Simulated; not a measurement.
# Timings for BSiH3O4F2: r²SCAN and PBE0

BSiH3O4F2 (SMILES OB(O)O[Si](O)(F)F) has 11 atoms, and is taken here as neutral and with spin multiplicity 3, which need not be its ground state. A run at the PBE0/def2-SVPD level (206 basis functions) took 43 s, on 2 threads of a virtual AMD Turin (Zen 5). Every run below took under a minute.

Neighbour distances: Si–F 1.60 Å, Si–O 1.62 to 1.65 Å, B–O 1.35 to 1.37 Å, O–H 0.96 to 0.97 Å. Single point, run with an electronic-structure code. Settings: def2-SVPD (206 functions); unrestricted. PBE0 took 43 s on 2 threads of a virtual AMD Turin (Zen 5). Result: energy −815.71807 hartree.

Another geometry was used too. Neighbour distances: Si–F 1.59 Å, Si–O 1.60 Å, B–O 1.35 to 1.36 Å, O–H 0.96 Å. Single point, computed with an electronic-structure code. Settings: def2-SVP (131 functions); unrestricted; no search from other starts. r²SCAN-D4 took 6.9 s on 2 threads of a virtual AMD Turin (Zen 5). Result: energy −816.04913 hartree.

The PBE0/def2-SVPD run was launched with `dft run input.yaml --threads 2 --pin off --max-ram 6090MiB --events-out events.jsonl --progress --plain --runs-dir runs`.

Times are wall-clock times, each measured once on a host shared with other jobs, which makes it rough. The times of the program are those of a development build of December 2026. Unless noted, its times include a search for a lower state from other starts. The results hold for the settings shown, and need not be converged.
